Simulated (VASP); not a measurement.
# Ti2Si62 at 2 levels of theory: results, times and hardware

The system is a supercell of composition Ti2Si62. A run at the HSE06 level (64 atoms, 1×1×1 shifted k mesh) took 26 min in VASP, with 1 MPI rank on an Intel Xeon Platinum 8259CL (Cascade Lake).

Cell: 64 atoms, edges of 10.866 Å, angles of 90°, 20.04 Å³ per atom. Single points with forces and stress, computed with VASP 6.6.1. Settings: plane waves to 400 eV with PAW (Si, Ti_sv); a 1×1×1 shifted k mesh; no spin polarisation; symmetry off. Each one ran with 1 MPI rank on an Intel Xeon Platinum 8259CL (Cascade Lake).

| Method | Gap (eV) | Pressure (GPa) | Largest force (eV/Å) | Wall time | Notes |
| --- | --- | --- | --- | --- | --- |
| PBEsol | 0.95 | −0.5 | 0.011 | 6.6 min |  |
| HSE06 | 1.60 | −0.5 | 0.348 | 26 min | PRECFOCK = Fast |

No ratio is drawn from the two times, because of possibly different loads on the hosts. From PBEsol to HSE06 the gap goes from 0.95 to 1.60 eV. The time of HSE06 includes a first step with PBE, which took 5.1 min.

Each step of the HSE06 run was launched with `mpirun -np 1 vasp_std > vasp.out`.

Times are wall-clock times, each measured once on a shared host, where other jobs can slow it. Gaps lie between the cell's highest filled and lowest empty level on the k mesh. Results belong to these settings; their convergence is not shown here.
